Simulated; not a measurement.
# Timings for TiBr3: PBE and r²SCAN

The system is a crystal of composition TiBr3. A run at the r²SCAN level (4 atoms, 10×10×12 k mesh) needed 8.2 min, on 4 threads of an Intel Xeon 6975P-C (Granite Rapids). Every run below took under ten minutes.

Cell: 4 atoms, space group Cmmm, edges of 7.721, 7.721 and 3.669 Å, angles of 90°, 90° and 141.2°, 34.29 Å³ per atom. Single points with forces, stress and populations, run with an electronic-structure code. Settings: spin-polarised. Each run used 4 threads of an Intel Xeon 6975P-C (Granite Rapids).

| Method | Basis | k mesh | Gap (eV) | Pressure (GPa) | Largest force (eV/Å) | Net moment (μB) | Wall time | Notes |
| --- | --- | --- | --- | --- | --- | --- | --- | --- |
| PBE | PAW, 420 eV | 4×4×6 | none | 0.0 | 0.021 | 1.00 | 3.3 s |  |
| r²SCAN | PAW, 500 eV | 10×10×12 | 0.15 | 0.0 | 0.136 | 1.00 | 8.2 min | also bands on a path, DOS and Bader charges |

No cost ratio is given, since the runs differ in settings.

The r²SCAN run was launched with `dft run input.yaml --threads 4 --pin off --max-ram 8192MiB --backend cpu --events-out ev --progress --plain --runs-dir out`.

Times are wall-clock times, each measured once on a shared host, where other jobs can slow it. The times of the program are those of a development build of December 2026. With spin, its times can include a search for a lower state. Gaps are read on the k mesh, which can miss the band edges. Some runs may not have reached the lowest state. The results hold for the settings shown, and need not be converged.
